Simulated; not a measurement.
# How long does r²SCAN take for GaSiH4Br?

GaSiH4Br has 7 atoms, and is taken here as neutral and with spin multiplicity 1. A run at the r²SCAN-D4/def2-SVP level (102 basis functions) took 1.4 s, on 2 threads of an Intel Xeon 6975P-C (Granite Rapids). Every run below took under ten seconds.

Neighbour distances: Ga–Br 2.41 Å, Si–H 1.46 to 1.47 Å. No bond of normal length joins GaBr and SiH4, which come within 3.28 Å. Single points, run with an electronic-structure code. Each one ran with 2 threads of an Intel Xeon 6975P-C (Granite Rapids).
- r²SCAN-D4 (def2-SVP, 102 functions; no search from other starts): 1.4 s; energy −4790.25092 hartree, HOMO–LUMO gap 4.15 eV
- HF (STO-3G, 49 functions): 2.9 s; energy −4733.45832 hartree

No ratio is drawn from the two times, since the runs differ in settings.

The r²SCAN-D4/def2-SVP run was launched with `dft run input.yaml --threads 2 --pin off --max-ram 4350MiB --events-out events.jsonl --progress --plain --runs-dir runs`.

Each time is the wall time of a single run on a host shared with other jobs, which makes it rough. The times of the program are those of a development build of December 2026. Unless noted, its times include a search for a lower state from other starts. Results belong to these settings; their convergence is not shown here.
